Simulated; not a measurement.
# The cost of calculations on La2CdSe4

The system is a crystal of composition La2CdSe4. A run at the r²SCAN level (14 atoms, 4×4×4 k mesh) needed 2.0 min, on 1 thread of an Intel Xeon Platinum 8259CL (Cascade Lake). Every run below took under five minutes.

Cell: 14 atoms, space group I-42d, edges of 7.888 Å, angles of 110.9°, 110.9° and 106.7°, 26.94 Å³ per atom. Single points with forces and stress, run with an electronic-structure code. Settings: a 4×4×4 k mesh; no spin polarisation. Each one ran with 1 thread of an Intel Xeon Platinum 8259CL (Cascade Lake).
- PBE (plane waves to 420 eV with PAW; also DOS, populations and fields on a grid): 4.3 min; gap 1.10 eV, pressure 0.0 GPa, largest force 0.002 eV/Å
- r²SCAN (plane waves to 500 eV with PAW): 2.0 min; gap 1.58 eV, pressure −0.5 GPa, largest force 0.081 eV/Å

No ratio is drawn from the two times, since the runs differ in settings.

The r²SCAN run was launched with `dft run input.yaml --threads 1 --pin off --max-ram 2560MiB --backend cpu --events-out ev --progress --plain --runs-dir out`.

Times are wall-clock times, each measured once on a shared host, where other jobs can slow it. The times of the program are those of a development build of December 2026. Gaps are read on the k mesh, which can miss the band edges. The results hold for the settings shown, and need not be converged.
